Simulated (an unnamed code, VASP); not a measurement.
# What PBE and HSE06 cost for NH3

The system is NH3 in a periodic box. A relaxation of the atoms at the HSE06 level (4 atoms, 1×1×1 k mesh) finished in 16 s in the unnamed code, on 4 threads of an Intel Xeon 6975P-C (Granite Rapids).

Starting cell: 4 atoms, edges of 12.000, 12.600 and 13.200 Å, angles of 90°. Relaxations of the atoms, computed with the unnamed code. Settings: a 1×1×1 k mesh; no spin polarisation.

| Method | Basis | Gap (eV) | Wall time | Hardware |
| --- | --- | --- | --- | --- |
| PBE | PAW, 420 eV | 5.40 | 9.4 s | 4 threads, Intel Xeon Platinum 8375C (Ice Lake) |
| r²SCAN | PAW, 500 eV | 6.24 | 51 s | 4 threads, Intel Xeon Platinum 8375C (Ice Lake) |
| HSE06 | PAW, 420 eV | 6.75 | 16 s | 4 threads, Intel Xeon 6975P-C (Granite Rapids) |

No ratio to PBE is drawn for r²SCAN or HSE06, since the runs differ in hardware or settings. The gap is 1.35 eV wider with HSE06 than with PBE.

Another structure of this composition: 4 atoms, edges of 12.093, 12.593 and 13.093 Å, angles of 90°. Single points, computed with the unnamed code. Settings: a 1×1×1 k mesh; no spin polarisation. Each run used one NVIDIA H100 GPU and 2 threads of an AMD EPYC 7R13 (Zen 3).

| Method | Basis | Gap (eV) | Largest force (eV/Å) | Wall time | Notes |
| --- | --- | --- | --- | --- | --- |
| PBE | PAW, 420 eV | 5.40 | 0.012 | 2.8 s | also forces |
| r²SCAN | PAW, 500 eV | 6.24 | 0.382 | 2.4 s | also forces |
| HSE06-D3(BJ) | PAW, 420 eV | 6.77 | – | 5.7 s |  |

No ratio to PBE is drawn for r²SCAN or HSE06-D3(BJ), since the runs differ in settings. From PBE to HSE06-D3(BJ) the gap goes from 5.40 to 6.77 eV.

Cell: 4 atoms, edges of 12.093, 12.593 and 13.093 Å, angles of 90°. Its atoms' positions may differ from those above. Single points with forces and stress, computed with VASP 6.6.1. Settings: plane waves to 400 eV with PAW (H, N); a 1×1×1 k mesh; no spin polarisation; symmetry off. Each one ran with 4 MPI ranks on an Intel Xeon 6975P-C (Granite Rapids).

| Method | Gap (eV) | Largest force (eV/Å) | Notes |
| --- | --- | --- | --- |
| PBE | 5.40 | 0.066 |  |
| r²SCAN+rVV10 | 6.24 | 0.311 |  |
| HSE06-D3(BJ) | 6.79 | 0.489 | PRECFOCK = Fast |

The gap is 1.39 eV wider with HSE06-D3(BJ) than with PBE.

The HSE06 run was launched with `dft run input.yaml --threads 4 --pin off --max-ram 10240MiB --backend cpu --events-out ev --progress --plain --runs-dir out`.

Each time is the wall time of a single run on a shared host, where other jobs can slow it. Other jobs may have used the GPU too. The unnamed code was a development build of December 2026, and later builds may differ in speed. Gaps lie between the cell's highest filled and lowest empty level on the k mesh. Results belong to these settings; their convergence is not shown here.
